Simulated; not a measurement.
# Timings for CH4BrSn: HF and r²SCAN

CH4BrSn (SMILES Br.[CH2][SnH]) has 7 atoms, and is taken here as neutral and with spin multiplicity 2. A run at the r²SCAN-D4/def2-SVP level (92 basis functions) finished in 2.3 s, on 2 threads of an Intel Xeon Platinum 8488C (Sapphire Rapids).

Neighbour distances: Sn–C 2.17 Å, Sn–H 1.88 Å, Br–H 1.41 Å, C–H 1.09 Å. No bond of normal length joins CH3Sn and HBr, which come within 1.81 Å. Single points, computed with an electronic-structure code. Settings: unrestricted. Each one ran with 2 threads of an Intel Xeon Platinum 8488C (Sapphire Rapids).

| Method | Basis | Energy (hartree) | Wall time | Notes |
| --- | --- | --- | --- | --- |
| r²SCAN-D4 | def2-SVP (92 functions) | −2828.57240 | 2.3 s | no search from other starts; core potential |
| HF | STO-3G (54 functions) | −8547.56061 | 2.6 s |  |

No cost ratio is given, since the runs differ in settings. ⟨S²⟩ of the unrestricted determinant reaches 1.06, against 0.75 for a pure spin state.

The r²SCAN-D4/def2-SVP run was launched with `dft run input.yaml --threads 2 --pin off --max-ram 4350MiB --events-out events.jsonl --progress --plain --runs-dir runs`.

Each time is the wall time of a single run on a shared host, where other jobs can slow it. The times of the program are those of a development build of December 2026. Unless noted, its times include a search for a lower state from other starts. The results hold for the settings shown, and need not be converged.
